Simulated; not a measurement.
# The cost of calculations on LiBSiH3O

LiBSiH3O has 7 atoms, and is taken here as neutral and with spin multiplicity 2. A run at the CCSD(T)/def2-TZVPP level (165 basis functions) finished in 99 s, on 2 threads of an Arm Neoverse V2. Every run below took under five minutes.

Neighbour distances include: Si–O 1.58 Å, B–Si 1.91 Å, Li–Si 2.45 Å, Li–O 1.77 Å. Single points, computed with an electronic-structure code. Settings: def2-TZVPP (165 functions); unrestricted. Each one ran with 2 threads of an Arm Neoverse V2.
- PBE-D4: 3.3 s; energy −398.68322 hartree
- r²SCAN-D4: 8.0 s; energy −398.89489 hartree
- B3LYP-D4: 4.6 s; energy −399.01975 hartree
- PBE0-D4: 4.2 s; energy −398.71854 hartree
- ωB97M-V: 15 s; energy −398.90550 hartree
- CCSD(T) (7 frozen orbitals): 99 s; energy −398.30951 hartree, correlation energy −0.54793 hartree

No ratio to PBE-D4 is drawn for the higher levels, because of different settings or searches for a lower state.

The CCSD(T) run was launched with `dft run in.yaml --threads 2 --pin off --events-out ev --progress --plain --max-ram 4352MiB`.

Times are wall-clock times, each measured once on a shared host, where other jobs can slow it. The program was a development build of December 2026, and later builds may differ in speed. Unless noted, its times include a search for a lower state from other starts. The results hold for the settings shown, and need not be converged.
